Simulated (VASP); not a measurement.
The cost of calculations on TiSn2

The system is a crystal of composition TiSn2. A run at the r²SCAN level (3 atoms, 7×7×7 k mesh) took 6.7 min in VASP, with 1 MPI rank on an AMD EPYC (Zen 5).

Starting cell: 3 atoms, space group Fmmm, edges of 3.689, 5.719 and 3.689 Å, angles of 72.7°, 85.6° and 107.3°, 23.24 Å³ per atom. Relaxation of cell and atoms, computed with VASP 6.6.1. Further output: populations. Settings: plane waves to 600 eV with PAW (Sn_d, Ti_sv); a 5×5×5 k mesh; noncollinear spin. PBE+SOC took 43 min with 1 MPI rank on an Intel Xeon. Result: relaxed volume 21.47 Å³/atom.

Another cell: 3 atoms, space group Fmmm, edges of 3.670, 5.689 and 3.670 Å, angles of 72.7°, 85.6° and 107.3°, 22.89 Å³ per atom. Single point with forces and stress, run with VASP 6.6.1. Settings: plane waves to 550 eV with PAW (Sn_d, Ti_sv); a 7×7×7 k mesh; no spin polarisation. r²SCAN took 6.7 min with 1 MPI rank on an AMD EPYC (Zen 5). Result: no gap, pressure −4.5 GPa, largest force 1.626 eV/Å.

The forces show that the atoms are well away from equilibrium. The time of r²SCAN includes a first step with PBE, which took 77 s.

Each step of the r²SCAN run was launched with:
    mpirun -np 1 vasp_std > vasp.out

Each time is the wall time of a single run on a host shared with other jobs, which makes it rough. The results hold for the settings shown, and need not be converged.
